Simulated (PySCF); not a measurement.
# What PBE and B3LYP cost for CH6F2OSi2

CH6F2OSi2 (SMILES FC(F)[SiH2]O[SiH3]) has 12 atoms, and is taken here as neutral and with spin multiplicity 1. An NMR calculation at the B3LYP/pcSseg-1 level (146 basis functions) took 12 s in PySCF, on 1 thread of an Arm Neoverse V2. Every run below took under a minute.

Neighbour distances include: Si–O 1.65 to 1.66 Å, Si–C 1.92 Å, C–F 1.36 Å, Si–H 1.49 Å. NMR calculations, run with PySCF 2.14.0 (with in-house routines). Settings: pcSseg-1 (146 functions); density fitting.

| Method | Mean C shielding (ppm) | Mean H shielding (ppm) | HOMO–LUMO gap (eV) | Wall time | Hardware |
| --- | --- | --- | --- | --- | --- |
| B97-D | 55.6 | 26.27 | 6.03 | 15 s | 1 thread, Arm Neoverse V2 |
| PBE | 53.1 | 25.85 | 5.74 | 16 s | 1 thread, Arm Neoverse V2 |
| B3LYP | 55.1 | 26.31 | 7.81 | 12 s | 1 thread, Arm Neoverse V2 |
| PBE0 | 62.8 | 26.12 | 8.21 | 15 s | 1 thread, Arm Neoverse V1 |

On like hardware and at like settings, B3LYP took about 0.75 times as long as PBE. A ratio under one can come from fewer iterations or a quieter host. No ratio to PBE is drawn for PBE0, since the runs differ in hardware.

Each time is the wall time of a single run on a host shared with other jobs, which makes it rough. Results belong to these settings; their convergence is not shown here.
